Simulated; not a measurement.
# How long does r²SCAN take for C6H7BS?

C6H7BS (SMILES C=CC1=C(S)BC=C1) has 15 atoms, and is taken here as neutral and with spin multiplicity 1. A run at the r²SCAN-D4/def2-SVP level (151 basis functions) took 6.3 s, on 2 threads of an Intel Xeon at 2.5 GHz (Skylake/Cascade Lake). Every run below took under ten seconds.

Neighbour distances include: C–S 1.75 Å, C–C 1.34 to 1.49 Å, B–C 1.56 to 1.57 Å, S–H 1.33 Å. Single points, run with an electronic-structure code. Each one ran with 2 threads of an Intel Xeon at 2.5 GHz (Skylake/Cascade Lake).

| Method | Basis | Energy (hartree) | HOMO–LUMO gap (eV) | Wall time | Notes |
| --- | --- | --- | --- | --- | --- |
| r²SCAN-D4 | def2-SVP (151 functions) | −655.32077 | 1.17 | 6.3 s | no search from other starts |
| HF | STO-3G (51 functions) | −645.94480 | – | 1.1 s |  |

No cost ratio is given, since the runs differ in settings.

The r²SCAN-D4/def2-SVP run was launched with `dft run input.yaml --threads 2 --pin off --max-ram 5220MiB --events-out events.jsonl --progress --plain --runs-dir runs`.

Times are wall-clock times, each measured once on a host shared with other jobs, which makes it rough. The times of the program are those of a development build of December 2026. Unless noted, its times include a search for a lower state from other starts. The results hold for the settings shown, and need not be converged.
